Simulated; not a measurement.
# The cost of calculations on SnAsH3Te

SnAsH3Te has 6 atoms, and is taken here as neutral and with spin multiplicity 1. A run at the r²SCAN-D4/def2-SVP level (99 basis functions) needed 1.1 s, on 1 thread of an AMD EPYC 9R45 (Zen 5).

Neighbour distances: Sn–Te 2.54 Å, As–H 1.49 Å. No bond of normal length joins AsH3 and SnTe, which come within 3.30 Å. Single points, run with an electronic-structure code. Each one ran with 1 thread of an AMD EPYC 9R45 (Zen 5).
- r²SCAN-D4 (def2-SVP, 99 functions; no search from other starts; core potential): 1.1 s; energy −2719.93235 hartree
- HF (STO-3G, 75 functions): 0.78 s; energy −14721.46443 hartree

No cost ratio is given, since the runs differ in settings.

The r²SCAN-D4/def2-SVP run was launched with `dft run input.yaml --threads 1 --pin off --max-ram 2610MiB --events-out events.jsonl --progress --plain --runs-dir runs`.

Each time is the wall time of a single run on a shared host, where other jobs can slow it. The times of the program are those of a development build of December 2026. Unless noted, its times include a search for a lower state from other starts. The results hold for the settings shown, and need not be converged.
